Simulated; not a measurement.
# How long does CCSD(T) take for C2H2SSe?

C2H2SSe has 6 atoms, and is taken here with a charge of −1 and with spin multiplicity 2. A run at the CCSD(T)/ANO-RCC-VTZP level (165 basis functions) finished in 5.8 min, on 2 threads of an Arm Neoverse V1.

Neighbour distances: C–Se 1.89 to 1.99 Å, C–S 1.59 Å, C–C 1.45 Å, C–H 1.09 Å. Single points, run with an electronic-structure code. Settings: unrestricted. Hardware for each run: 2 threads of an Arm Neoverse V1.
- r²SCANh (aug-cc-pVDZ, 127 functions): 24 s; energy −2877.02899 hartree
- CCSD(T) (ANO-RCC-VTZP, 165 functions; 16 frozen orbitals): 5.8 min; energy −2904.41847 hartree, correlation energy −0.77904 hartree

No ratio is drawn from the two times, since the runs differ in settings.

The CCSD(T)/ANO-RCC-VTZP run was launched with `dft run in.yaml --threads 2 --pin off --events-out ev --progress --plain --max-ram 4352MiB`.

Each time is the wall time of a single run on a host shared with other jobs, which makes it rough. The program was a development build of December 2026, and later builds may differ in speed. Unless noted, its times include a search for a lower state from other starts. Results belong to these settings; their convergence is not shown here.
